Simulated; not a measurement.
# What PBE and r²SCAN cost for BiCl3

The system is a crystal of composition BiCl3. A relaxation of cell and atoms at the r²SCAN level (8 atoms, 4×4×4 k mesh) finished in 67 s, on 1 thread of a virtual AMD Turin (Zen 5). Every run below took under five minutes.

Starting cell: 8 atoms, space group Pm-3n, edges of 6.064 Å, angles of 90°, 27.87 Å³ per atom. Relaxations of cell and atoms, run with an electronic-structure code. Settings: a 4×4×4 k mesh; no spin polarisation.

| Method | Basis | Relaxed volume (Å³/atom) | Gap (eV) | Wall time | Hardware |
| --- | --- | --- | --- | --- | --- |
| PBE | PAW, 420 eV | 22.78 | none | 19 s | 1 thread, Intel Xeon 6975P-C (Granite Rapids) |
| r²SCAN | PAW, 500 eV | 22.24 | 0.29 | 67 s | 1 thread, virtual AMD Turin (Zen 5) |

No cost ratio is given, since the runs differ in hardware and settings.

The r²SCAN run was launched with `dft run input.yaml --threads 1 --pin off --max-ram 3072MiB --backend cpu --events-out ev --progress --plain --runs-dir out`.

Times are wall-clock times, each measured once on a shared host, where other jobs can slow it. The program was a development build of December 2026, and later builds may differ in speed. Gaps are read on the k mesh, which can miss the band edges. Results belong to these settings; their convergence is not shown here.
